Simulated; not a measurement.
# C2H2SSi: results and run times by method

C2H2SSi has 6 atoms, and is taken here as neutral and with spin multiplicity 1. A run at the CCSD(T)/def2-TZVPP level (174 basis functions) finished in 28 s, on 2 threads of an Arm Neoverse V1. Every run below took under a minute.

Neighbour distances: Si–S 1.93 Å, Si–C 1.72 Å, C–C 1.32 Å, C–H 1.09 Å. Single points, run with an electronic-structure code. Settings: def2-TZVPP (174 functions). Each run used 2 threads of an Arm Neoverse V1.
- PBE-D4: 1.8 s; energy −764.65737 hartree
- r²SCAN-D4: 3.8 s; energy −764.96750 hartree
- B3LYP-D4: 2.4 s; energy −765.11262 hartree
- PBE0-D4: 2.3 s; energy −764.70881 hartree, HOMO–LUMO gap 3.79 eV
- ωB97M-V: 8.0 s; energy −764.98897 hartree
- CCSD(T) (12 frozen orbitals): 28 s; energy −763.97028 hartree, correlation energy −0.65543 hartree

On like hardware and at like settings, r²SCAN-D4 took about 2.1 times as long as PBE-D4, ωB97M-V about 4.6 times and CCSD(T) about 16 times.

The CCSD(T) run was launched with `dft run in.yaml --threads 2 --pin off --events-out ev --progress --plain --max-ram 4352MiB`.

Each time is the wall time of a single run on a host shared with other jobs, which makes it rough. The program was a development build of December 2026, and later builds may differ in speed. Unless noted, its times include a search for a lower state from other starts. The results hold for the settings shown, and need not be converged.
